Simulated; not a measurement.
What BLYP and CCSD(T) cost for C3H10AlFO

C3H10AlFO (SMILES C[OH+][Al-]([CH3])([CH3])[F]) has 16 atoms, and is taken here as neutral and with spin multiplicity 1. A run at the CCSD(T)/def2-SVP level (138 basis functions) took 22 s, on 4 threads of an Arm Neoverse V2.

Neighbour distances include: Al–F 1.69 Å, Al–O 1.99 Å, Al–C 1.95 to 1.96 Å, C–O 1.43 Å. Single points, run with an electronic-structure code. Hardware for each run: 4 threads of an Arm Neoverse V2.

Method     Basis                       Energy (hartree)  Correlation energy (hartree)  HOMO–LUMO gap (eV)  Dipole (D)  Wall time  Notes
BLYP-D4    def2-TZVPP (337 functions)  −538.00778        –                             4.91                –           5.5 s
revPBE-D4  def2-TZVPP (337 functions)  −537.95312        –                             5.10                –           4.3 s
B97M-V     def2-TZVPP (337 functions)  −537.96749        –                             5.61                –           16 s
r²SCAN-D4  def2-TZVPP (337 functions)  −537.90407        –                             5.91                4.74        8.5 s      also forces
BHLYP-D4   def2-TZVPP (337 functions)  −537.94674        –                             9.11                –           7.5 s
HSE06-D4   def2-TZVPP (337 functions)  −537.62393        –                             6.47                –           7.5 s
PBE0-D4    def2-TZVPP (337 functions)  −537.64616        –                             7.24                –           8.0 s
PBE-QIDH   def2-TZVPP (337 functions)  −537.51800        –                             –                   –           14 s       10 frozen orbitals
MP2        def2-TZVPP (337 functions)  −537.01568        −1.12299                      –                   –           8.5 s      10 frozen orbitals
RPA@PBE    def2-TZVPP (337 functions)  −537.65973        −1.83174                      –                   –           16 s       10 frozen orbitals
CCSD(T)    def2-SVP (138 functions)    −536.42720        −0.97025                      –                   –           22 s       10 frozen orbitals

With matching settings and hardware, PBE-QIDH/def2-TZVPP took about 2.5 times as long as BLYP-D4/def2-TZVPP, MP2/def2-TZVPP about 1.5 times and RPA@PBE/def2-TZVPP about 2.8 times. No ratio to BLYP-D4/def2-TZVPP is drawn for r²SCAN-D4/def2-TZVPP or CCSD(T)/def2-SVP, since the runs differ in settings.

The CCSD(T)/def2-SVP run was launched with:
    dft run in.yaml --threads 4 --pin off --events-out ev --progress --plain --max-ram 11315MiB

Each time is the wall time of a single run on a shared host, where other jobs can slow it. The times of the program are those of a development build of December 2026. Unless noted, its times include a search for a lower state from other starts. The results hold for the settings shown, and need not be converged.
